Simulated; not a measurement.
# C5H5FN2S: results and run times by method

C5H5FN2S (SMILES FCSc1cnccn1) has 14 atoms, and is taken here as neutral and with spin multiplicity 1. A run at the CCSD(T)/def2-SVP level (155 basis functions) took 60 s, on 4 threads of an Arm Neoverse V1. Every run below took under five minutes.

Neighbour distances include: C–S 1.77 to 1.80 Å, C–F 1.36 Å, C–N 1.32 to 1.33 Å, C–C 1.39 to 1.41 Å. Single points, run with an electronic-structure code. Hardware for each run: 4 threads of an Arm Neoverse V1.

| Method | Basis | Energy (hartree) | Correlation energy (hartree) | Wall time | Notes |
| --- | --- | --- | --- | --- | --- |
| MP2 | def2-TZVPP (360 functions) | −799.86010 | −1.60444 | 14 s | 13 frozen orbitals |
| CCSD(T) | def2-SVP (155 functions) | −799.03001 | −1.37994 | 60 s | 13 frozen orbitals |

No ratio is drawn from the two times, since the runs differ in settings.

Another geometry was used too. Neighbour distances include: C–S 1.76 to 1.82 Å, C–F 1.36 Å, C–N 1.31 to 1.33 Å, C–C 1.39 to 1.40 Å. Single point, computed with an electronic-structure code. Settings: def2-SVP (155 functions); no search from other starts. r²SCAN-D4 took 2.8 s on 4 threads of an Arm Neoverse V1. Result: energy −800.39023 hartree.

The CCSD(T)/def2-SVP run was launched with `dft run input.yaml --threads 4 --pin off --max-ram 7830MiB --events-out events.jsonl --progress --plain --runs-dir runs`.

Times are wall-clock times, each measured once on a host shared with other jobs, which makes it rough. The times of the program are those of a development build of December 2026. Unless noted, its times include a search for a lower state from other starts. The results hold for the settings shown, and need not be converged.
